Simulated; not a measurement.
# The cost of calculations on LiY3

The system is a crystal of composition LiY3. A run at the r²SCAN level (4 atoms, 12×12×6 k mesh) finished in 2.2 min, on 1 thread of an Intel Xeon Platinum 8259CL (Cascade Lake).

Cell: 4 atoms, space group P4/mmm, edges of 3.634, 3.634 and 8.829 Å, angles of 90°, 29.15 Å³ per atom. Single points with forces, stress, bands on a path, DOS, Bader charges, populations and fields on a grid, computed with an electronic-structure code. Settings: a 12×12×6 k mesh; no spin polarisation. Hardware for each run: 1 thread of an Intel Xeon Platinum 8259CL (Cascade Lake).
- PBE (plane waves to 420 eV with PAW): 79 s; no gap, pressure 0.0 GPa, largest force 0.000 eV/Å
- r²SCAN (plane waves to 500 eV with PAW): 2.2 min; no gap, pressure 0.7 GPa, largest force 0.054 eV/Å

No cost ratio is given, since the runs differ in settings.

The r²SCAN run was launched with `dft run input.yaml --threads 1 --pin off --max-ram 2560MiB --backend cpu --events-out ev --progress --plain --runs-dir out`.

Each time is the wall time of a single run on a shared host, where other jobs can slow it. The times of the program are those of a development build of December 2026. Results belong to these settings; their convergence is not shown here.
